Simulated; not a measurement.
# What revPBE and ωB97 cost for CH8BNSi

CH8BNSi has 12 atoms, and is taken here with a charge of −1 and with spin multiplicity 2. A run at the ωB97/x2c-TZVPPall level (247 basis functions) finished in 27 s, on 2 threads of an Arm Neoverse V1.

Neighbour distances include: B–Si 2.06 Å, C–N 1.32 Å, B–C 1.51 Å, Si–H 1.49 Å. Single points with forces, computed with an electronic-structure code. Settings: unrestricted. Hardware for each run: 2 threads of an Arm Neoverse V1.

| Method | Basis | Energy (hartree) | Wall time |
| --- | --- | --- | --- |
| revPBE-D3(BJ) | def2-SVP (100 functions) | −411.69131 | 3.7 s |
| ωB97 | x2c-TZVPPall (247 functions) | −412.64294 | 27 s |

No cost ratio is given, since the runs differ in settings.

The ωB97/x2c-TZVPPall run was launched with `dft run in.yaml --threads 2 --pin off --events-out ev --progress --plain --max-ram 4352MiB`.

Times are wall-clock times, each measured once on a shared host, where other jobs can slow it. The program was a development build of December 2026, and later builds may differ in speed. Unless noted, its times include a search for a lower state from other starts. The results hold for the settings shown, and need not be converged.
